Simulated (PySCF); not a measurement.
C3ClN3Si at 2 levels of theory: results, times and hardware

The system is C3ClN3Si in a periodic box. A run at the G₀W₀@PBE0 level (8 atoms, 1×1×1 k mesh) finished in 42 s in PySCF, on 2 threads of an Arm Neoverse V2, building on an earlier run. Every run below took under a minute.

Cell: 8 atoms, edges of 14.000, 14.000 and 13.000 Å, angles of 90°. Single points, computed with PySCF 2.14.0. Settings: Gaussian basis def2-svp (all-electron); a 1×1×1 k mesh; no spin polarisation; integrals read from an earlier run. Hardware for each run: 2 threads of an Arm Neoverse V2.

Method     Gap (eV)  Correlation energy (eV/atom)  Wall time  Notes
RPA@PBE    –         −5.288                        50 s       16 frozen bands; time includes a second solve with a finite-size correction
G₀W₀@PBE0  12.23     –                             42 s       16 frozen bands

No ratio is drawn from the two times, because of a start from an earlier run. The 12.23 eV of G₀W₀@PBE0 is a quasiparticle gap; its starting point has 7.93 eV.

The G₀W₀@PBE0 run was launched with:
    OMP_NUM_THREADS=2 python -u run.py > log

Each time is the wall time of a single run on a host shared with other jobs, which makes it rough. Gaps lie between the cell's highest filled and lowest empty level on the k mesh. Results belong to these settings; their convergence is not shown here.
